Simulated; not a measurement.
The cost of calculations on CHF2OSi

CHF2OSi (SMILES O=C[Si](F)F) has 6 atoms, and is taken here as neutral and with spin multiplicity 2. A run at the CCSD(T)/def2-SVP level (79 basis functions) needed 25 s, on 1 thread of an Arm Neoverse V1. Every run below took under a minute.

Neighbour distances: Si–F 1.61 to 1.62 Å, Si–C 1.97 Å, C–O 1.21 Å, C–H 1.12 Å. Single points, run with an electronic-structure code. Settings: unrestricted. Each one ran with 1 thread of an Arm Neoverse V1.

Method   Basis                       Energy (hartree)  Correlation energy (hartree)  Wall time  Notes
MP2      def2-TZVPP (180 functions)  −602.31055        −0.97013                      19 s       9 frozen orbitals
CCSD(T)  def2-SVP (79 functions)     −601.61528        −0.78657                      25 s       9 frozen orbitals

No ratio is drawn from the two times, since the runs differ in settings.

Another geometry was used too. Neighbour distances: Si–F 1.60 Å, Si–C 1.88 Å, C–O 1.21 Å, C–H 1.11 Å. Single point, computed with an electronic-structure code. Settings: def2-SVP (79 functions); unrestricted; no search from other starts. r²SCAN-D4 took 4.5 s on 1 thread of an Arm Neoverse V1. Result: energy −602.64243 hartree.

The CCSD(T)/def2-SVP run was launched with:
    dft run input.yaml --threads 1 --pin off --max-ram 2610MiB --events-out events.jsonl --progress --plain --runs-dir runs

Each time is the wall time of a single run on a host shared with other jobs, which makes it rough. The program was a development build of December 2026, and later builds may differ in speed. Unless noted, its times include a search for a lower state from other starts. The results hold for the settings shown, and need not be converged.
